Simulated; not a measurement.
# Timings for CH3CaMgS: HF and r²SCAN

CH3CaMgS has 7 atoms, and is taken here with a charge of −1 and with spin multiplicity 1. A run at the r²SCAN-D4/def2-SVPD level (119 basis functions) took 4.2 s, on 2 threads of an Arm Neoverse V2. Every run below took under ten seconds.

Neighbour distances include: Ca–S 3.22 Å, Ca–Mg 3.13 Å, Mg–S 2.52 Å, Ca–C 2.37 Å. Single points, computed with an electronic-structure code. Each run used 2 threads of an Arm Neoverse V2.

| Method | Basis | Energy (hartree) | Wall time | Notes |
| --- | --- | --- | --- | --- |
| r²SCAN-D4 | def2-SVPD (119 functions) | −1315.33981 | 4.2 s | no search from other starts |
| HF | STO-3G (39 functions) | −1299.16862 | 0.20 s |  |

No ratio is drawn from the two times, since the runs differ in settings.

The r²SCAN-D4/def2-SVPD run was launched with `dft run input.yaml --threads 2 --pin off --max-ram 4350MiB --events-out events.jsonl --progress --plain --runs-dir runs`.

Times are wall-clock times, each measured once on a host shared with other jobs, which makes it rough. The program was a development build of December 2026, and later builds may differ in speed. Unless noted, its times include a search for a lower state from other starts. Results belong to these settings; their convergence is not shown here.
